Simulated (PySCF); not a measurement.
# C2H8F2O2Si2: results and run times by method

C2H8F2O2Si2 (SMILES C[SiH](F)O[Si](C)(O)F) has 16 atoms, and is taken here as neutral and with spin multiplicity 1. An NMR calculation at the mPW1PW91/pcSseg-1 level (190 basis functions) needed 20 s in PySCF, on 1 thread of an Arm Neoverse V2. Every run below took under a minute.

Neighbour distances include: Si–F 1.61 to 1.62 Å, Si–O 1.61 to 1.62 Å, Si–C 1.88 to 1.89 Å, Si–H 1.45 Å. NMR calculation, computed with PySCF 2.14.0 (with in-house routines). Settings: pcSseg-1 (190 functions); density fitting; continuum solvent, acetone. mPW1PW91 took 20 s on 1 thread of an Arm Neoverse V2. Result: mean C shielding 188.6 ppm, mean H shielding 30.39 ppm, HOMO–LUMO gap 9.96 eV.

Another geometry was used too. Neighbour distances include: Si–F 1.59 Å, Si–O 1.60 to 1.66 Å, Si–C 1.90 to 1.91 Å, Si–H 1.44 Å. NMR calculation, run with PySCF 2.14.0 (with in-house routines). Settings: pcSseg-1 (190 functions); density fitting; continuum solvent, benzene. BP86 took 11 s on 1 thread of an Arm Neoverse V2. Result: mean C shielding 181.6 ppm, mean H shielding 30.16 ppm, HOMO–LUMO gap 7.46 eV.

Each time is the wall time of a single run on a shared host, where other jobs can slow it. Results belong to these settings; their convergence is not shown here.
